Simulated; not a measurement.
# How long does PBE-QIDH take for NiCd5Se4Cl4?

NiCd5Se4Cl4 has 14 atoms, and is taken here with a charge of −1 and with spin multiplicity 2. A run at the PBE-QIDH/def2-TZVP level (585 basis functions) finished in 26 s, on one NVIDIA H100 GPU and 2 threads of an AMD EPYC 7R13 (Zen 3), building on an earlier run.

Neighbour distances include: Cd–Cd 3.15 to 3.32 Å, Cd–Se 2.53 to 2.70 Å, Ni–Cd 3.04 Å, Cd–Cl 2.34 to 2.93 Å. Single points, computed with an electronic-structure code. Settings: def2-TZVP (585 functions); unrestricted; no search from other starts; density fitting; core potential. Each one ran with one NVIDIA H100 GPU and 2 threads of an AMD EPYC 7R13 (Zen 3).

| Method | Energy (hartree) | Wall time | Notes |
| --- | --- | --- | --- |
| PBE-D4 | −13792.61141 | 21 s | started from an earlier run |
| revPBE-D4 | −13794.04863 | 21 s | started from an earlier run |
| r²SCAN-D4 | −13795.12228 | 19 s | started from an earlier run |
| PBE0-D4 | −13793.00934 | 27 s |  |
| r²SCANh-D4 | −13795.00725 | 25 s | started from an earlier run |
| PBE-QIDH | −13790.59882 | 26 s | 61 frozen orbitals; started from an earlier run |

No ratio to PBE-D4 is drawn for the higher levels, because of different settings or a start from an earlier run. A busy host probably lengthened the run of revPBE-D4.

The PBE-QIDH run was launched with `dft run in.yaml --threads 2 --pin off --events-out ev --progress --plain --max-ram 32768MiB --backend cuda --devices 0, --max-vram 18GiB`.

Each time is the wall time of a single run on a shared host, where other jobs can slow it. Other jobs may have used the GPU too. The program was a development build of December 2026, and later builds may differ in speed. Results belong to these settings; their convergence is not shown here.
